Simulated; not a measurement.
# Timings for CHAgO: PBE, PBE0 and more

CHAgO has 4 atoms, and is taken here as neutral and with spin multiplicity 3, which need not be its ground state. A run at the PBE0-D4/def2-TZVP level (108 basis functions) took 13 s, on 4 threads of an Arm Neoverse V1. Every run below took under a minute.

Neighbour distances: Ag–C 2.05 Å, C–O 1.12 Å, Ag–H 1.64 Å. Single points, run with an electronic-structure code. Settings: def2-TZVP (108 functions); unrestricted; no search from other starts; core potential. Hardware for each run: 4 threads of an Arm Neoverse V1.
- PBE-D4 (started from an earlier run): 8.0 s; energy −260.71078 hartree
- r²SCAN-D4 (started from an earlier run): 9.5 s; energy −260.81231 hartree
- PBE0-D4: 13 s; energy −260.68227 hartree

No ratio to PBE-D4 is drawn for r²SCAN-D4 or PBE0-D4, because of different settings or a start from an earlier run.

The PBE0-D4 run was launched with `dft run in.yaml --threads 4 --pin off --events-out ev --progress --plain --max-ram 3916MiB`.

Times are wall-clock times, each measured once on a host shared with other jobs, which makes it rough. The program was a development build of December 2026, and later builds may differ in speed. Results belong to these settings; their convergence is not shown here.
